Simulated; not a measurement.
The cost of calculations on MgAsH2

MgAsH2 has 4 atoms, and is taken here as neutral and with spin multiplicity 2. A run at the CCSD(T)/def2-QZVPP level (212 basis functions) finished in 12 min, on 1 thread of an Arm Neoverse V1.

Neighbour distances: Mg–As 2.55 Å, As–H 1.53 Å, Mg–H 1.71 Å. Single points, run with an electronic-structure code.

Method   Basis                       Energy (hartree)  Correlation energy (hartree)  Wall time  Hardware                                            Notes
BLYP     def2-QZVPP (212 functions)  −2437.23804       –                             17 s       1 thread, Arm Neoverse V1                           unrestricted
PBE      def2-QZVPP (212 functions)  −2436.71826       –                             15 s       1 thread, Arm Neoverse V1                           unrestricted
B97M-V   def2-QZVPP (212 functions)  −2436.72670       –                             49 s       1 thread, Arm Neoverse V1                           unrestricted
r²SCAN   def2-QZVPP (212 functions)  −2437.14413       –                             34 s       1 thread, Arm Neoverse V1                           unrestricted
HF       def2-QZVPP (212 functions)  −2435.01602       –                             15 s       1 thread, Arm Neoverse V1                           unrestricted
B3LYP    def2-QZVPP (212 functions)  −2437.25204       –                             14 s       1 thread, Arm Neoverse V1                           unrestricted
PBE0     def2-QZVPP (212 functions)  −2436.80157       –                             14 s       1 thread, Arm Neoverse V1                           unrestricted
ωB97M-V  def2-QZVPP (212 functions)  −2437.03491       –                             34 s       1 thread, Arm Neoverse V1                           unrestricted
B2PLYP   def2-QZVPP (212 functions)  −2436.65298       –                             21 s       1 thread, Arm Neoverse V1                           19 frozen orbitals; unrestricted
CCSD(T)  def2-TZVPP (108 functions)  −2435.15482       −0.19683                      9.5 s      1 × NVIDIA H100 + 2 threads, AMD EPYC 7R13 (Zen 3)  19 frozen orbitals; restricted open-shell
CCSD(T)  def2-QZVPP (212 functions)  −2435.22054       −0.20874                      12 min     1 thread, Arm Neoverse V1                           19 frozen orbitals; restricted open-shell

No ratio to PBE/def2-QZVPP is drawn for the higher levels, because of different hardware or settings or searches for a lower state.

The CCSD(T)/def2-QZVPP run was launched with:
    dft run in.yaml --threads 1 --pin off --events-out ev --progress --plain --max-ram 2393MiB

Each time is the wall time of a single run on a host shared with other jobs, which makes it rough. Other jobs may have used the GPU too. The program was a development build of December 2026, and later builds may differ in speed. Unless noted, its times include a search for a lower state from other starts. Results belong to these settings; their convergence is not shown here.
